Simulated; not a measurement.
What PBE and RPA@PBE cost for Mg3O2

Mg3O2 has 5 atoms, and is taken here with a charge of +1 and with spin multiplicity 4, which need not be its ground state. A run at the RPA@PBE/def2-TZVP level (158 basis functions) needed 4.5 s, on 4 threads of an Arm Neoverse V2, building on an earlier run.

Neighbour distances: Mg–Mg 2.95 Å, Mg–O 1.95 to 1.98 Å. Single points, run with an electronic-structure code. Settings: def2-TZVP (158 functions); unrestricted; no search from other starts; started from an earlier run. Each run used 4 threads of an Arm Neoverse V2.

Method     Energy (hartree)  Correlation energy (hartree)  Wall time  Notes
BLYP-D4    −750.59353        –                             2.8 s
PBE-D4     −750.04848        –                             2.4 s
r²SCAN-D4  −750.42758        –                             6.0 s
B3LYP-D4   −750.63305        –                             6.5 s
PBE0-D4    −750.08895        –                             6.5 s
ωB97X-V    −750.38462        –                             22 s
PBE-QIDH   −749.95355        –                             7.0 s      5 frozen orbitals
MP2        −749.47433        −0.98128                      3.6 s      5 frozen orbitals
RPA@PBE    −749.97458        −1.55987                      4.5 s      5 frozen orbitals

No ratio to PBE-D4 is drawn for the higher levels, because of a start from an earlier run.

The RPA@PBE run was launched with:
    dft run in.yaml --threads 4 --pin off --events-out ev --progress --plain --max-ram 3916MiB

Each time is the wall time of a single run on a host shared with other jobs, which makes it rough. The times of the program are those of a development build of December 2026. The results hold for the settings shown, and need not be converged.
